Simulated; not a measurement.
# What r²SCAN and CCSD(T) cost for C4H11GeN

C4H11GeN (SMILES C=C[N](C)[GeH2][CH3]) has 17 atoms, and is taken here as neutral and with spin multiplicity 1. A run at the CCSD(T)/def2-SVP level (157 basis functions) finished in 44 s, on 4 threads of an Arm Neoverse V2. Every run below took under a minute.

Neighbour distances include: Ge–N 1.87 Å, Ge–C 1.97 Å, C–N 1.39 to 1.45 Å, C–C 1.35 Å. Single points, computed with an electronic-structure code. Hardware for each run: 4 threads of an Arm Neoverse V2.
- MP2 (def2-TZVPP, 357 functions; 14 frozen orbitals): 9.9 s; energy −2288.91140 hartree, correlation energy −1.15751 hartree
- CCSD(T) (def2-SVP, 157 functions; 14 frozen orbitals): 44 s; energy −2288.31377 hartree, correlation energy −1.05936 hartree

No ratio is drawn from the two times, since the runs differ in settings.

Another geometry was used too. Neighbour distances include: Ge–N 1.84 Å, Ge–C 1.97 Å, C–N 1.38 to 1.45 Å, C–C 1.33 Å. Single point, run with an electronic-structure code. Settings: def2-SVP (157 functions); no search from other starts. r²SCAN-D4 took 2.1 s on 4 threads of an Arm Neoverse V2. Result: energy −2290.22245 hartree.

The CCSD(T)/def2-SVP run was launched with `dft run input.yaml --threads 4 --pin off --max-ram 7830MiB --events-out events.jsonl --progress --plain --runs-dir runs`.

Each time is the wall time of a single run on a shared host, where other jobs can slow it. The times of the program are those of a development build of December 2026. Unless noted, its times include a search for a lower state from other starts. Results belong to these settings; their convergence is not shown here.
